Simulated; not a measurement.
Timings for CSSi: PBE, CCSD(T) and more

CSSi (SMILES C1#[Si]S1) has 3 atoms, and is taken here as neutral and with spin multiplicity 1. A run at the CCSD(T)/def2-TZVPP level (115 basis functions) took 16 s, on 4 threads of an Arm Neoverse N1. Every run below took under a minute.

Neighbour distances: Si–S 2.21 Å, C–S 1.73 Å, Si–C 1.89 Å. The geometry need not be a minimum. Single points with forces, run with an electronic-structure code. Settings: def2-TZVPP (115 functions). Each one ran with 4 threads of an Arm Neoverse N1.

Method     Energy (hartree)  Correlation energy (hartree)  HOMO–LUMO gap (eV)  Dipole (D)  Wall time  Notes
PBE-D4     −725.34008        –                             –                   1.96        1.7 s
revPBE-D4  −725.57205        –                             –                   1.91        1.6 s
r²SCAN-D4  −725.61598        –                             –                   1.97        4.0 s
BHLYP-D4   −725.66808        –                             –                   2.34        1.2 s
PBE0-D4    −725.38831        –                             2.61                2.10        1.2 s
ωB97M-V    −725.65195        –                             –                   2.37        3.5 s
CCSD(T)    −724.69333        −0.45905                      –                   –           16 s       11 frozen orbitals

With matching settings and hardware, r²SCAN-D4 took about 2.4 times as long as PBE-D4, ωB97M-V about 2.0 times and CCSD(T) about 9.1 times.

The CCSD(T) run was launched with:
    dft run in.yaml --threads 4 --pin off --events-out ev --progress --plain --max-ram 5222MiB

Each time is the wall time of a single run on a shared host, where other jobs can slow it. The times of the program are those of a development build of December 2026. Unless noted, its times include a search for a lower state from other starts. The results hold for the settings shown, and need not be converged.
